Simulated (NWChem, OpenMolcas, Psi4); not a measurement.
# The cost of calculations on C4H10O

C4H10O has 15 atoms, and is taken here with a charge of +1 and with spin multiplicity 2. A run at the B3LYP/6-31G* level (90 basis functions) needed 69 s in NWChem, on 1 thread of an AMD EPYC 7B13 (Zen 3).

Neighbour distances: C–O 1.41 Å, C–C 1.52 Å, O–H 0.96 Å, C–H 1.09 to 1.10 Å. Single points, computed with NWChem 7.3.0. Settings: unrestricted. Each run used 1 thread of an AMD EPYC 7B13 (Zen 3).
- HF (3-21G, 65 functions): 17 s; energy −230.52617 hartree
- B3LYP (6-31G*, 90 functions): 69 s; energy −233.29533 hartree
- M06-2X (6-31G*, 90 functions): 91 s; energy −233.15933 hartree
- PBE0 (6-31G*, 90 functions): 70 s; energy −233.01377 hartree

No ratio to HF/3-21G is drawn for B3LYP/6-31G*, M06-2X/6-31G* or PBE0/6-31G*, since the runs differ in settings.

The geometry is the same as above. Single point, computed with Psi4 1.11. Settings: 6-31G* (90 functions); unrestricted; PBE. Result: energy −232.99235 hartree.

Another geometry was used too. Neighbour distances: C–O 1.41 Å, C–C 1.52 to 1.53 Å, O–H 0.96 Å, C–H 1.09 to 1.10 Å. Single point with forces, run with OpenMolcas 26.06. Settings: def2-SVPD (183 functions); unrestricted; RICD fitting; SCAN. Result: energy −233.03765 hartree.

The B3LYP/6-31G* run was launched with `nwchem c4h10o.nw > c4h10o.out`.

Times are wall-clock times, each measured once on a shared host, where other jobs can slow it. The results hold for the settings shown, and need not be converged.
